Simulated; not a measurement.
# C24H18 at 3 levels of theory: results, times and hardware

C24H18 has 42 atoms, and is taken here with a charge of +1 and with spin multiplicity 2. A run at the B3LYP-D4/def2-TZVP level (852 basis functions) took 17 s, on one NVIDIA H100 GPU and 2 threads of an AMD EPYC 7R13 (Zen 3), building on an earlier run. Every run below took under a minute.

Neighbour distances: C–C 1.40 to 1.49 Å, C–H 1.10 Å. Single points, computed with an electronic-structure code. Settings: def2-TZVP (852 functions); unrestricted; no search from other starts; density fitting. Each run used one NVIDIA H100 GPU and 2 threads of an AMD EPYC 7R13 (Zen 3).

| Method | Energy (hartree) | Wall time | Notes |
| --- | --- | --- | --- |
| PBE-D4 | −924.32109 | 17 s | started from an earlier run |
| B3LYP-D4 | −925.55729 | 17 s | started from an earlier run |
| PBE0-D4 | −924.38725 | 27 s |  |

No ratio to PBE-D4 is drawn for B3LYP-D4 or PBE0-D4, because of different settings or a start from an earlier run.

The B3LYP-D4 run was launched with `dft run in.yaml --threads 2 --pin off --events-out ev --progress --plain --max-ram 22528MiB --backend cuda --devices 0, --max-vram 18GiB`.

Times are wall-clock times, each measured once on a shared host, where other jobs can slow it. Other jobs may have used the GPU too. The times of the program are those of a development build of December 2026. The results hold for the settings shown, and need not be converged.
